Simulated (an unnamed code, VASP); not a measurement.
# What r²SCAN cost for ZnGeO3

The system is a crystal of composition ZnGeO3. A relaxation of cell and atoms at the r²SCAN+rVV10 level (10 atoms, 6×6×6 k mesh) finished in 60 min in VASP, with 1 MPI rank on an AMD EPYC (Zen 5).

Starting cell: 10 atoms, space group P6_3/mmc, edges of 5.042, 5.042 and 4.979 Å, angles of 90°, 90° and 120°, 10.96 Å³ per atom. Relaxation of cell and atoms, run with VASP 6.6.1. Settings: plane waves to 660 eV with PAW (Ge_d, O, Zn); a 6×6×6 k mesh; no spin polarisation. r²SCAN+rVV10 took 60 min with 1 MPI rank on an AMD EPYC (Zen 5). Result: relaxed volume 10.80 Å³/atom, no gap.

The time of r²SCAN+rVV10 includes a first relaxation with PBE, which took 19 min.

Starting cell: 10 atoms, space group P6_3/mmc, edges of 5.119, 5.119 and 4.560 Å, angles of 90°, 90° and 120°, 10.35 Å³ per atom. Relaxation of cell and atoms, run with the unnamed code. Further output: fields on a grid. Settings: plane waves to 420 eV with PAW; a 6×6×6 k mesh; no spin polarisation; PBEsol. Result: relaxed volume 10.96 Å³/atom, no gap.

Each step of the r²SCAN+rVV10 run was launched with `mpirun -np 1 vasp_std > vasp.out`.

Each time is the wall time of a single run on a shared host, where other jobs can slow it. The unnamed code was a development build of December 2026. The results hold for the settings shown, and need not be converged.
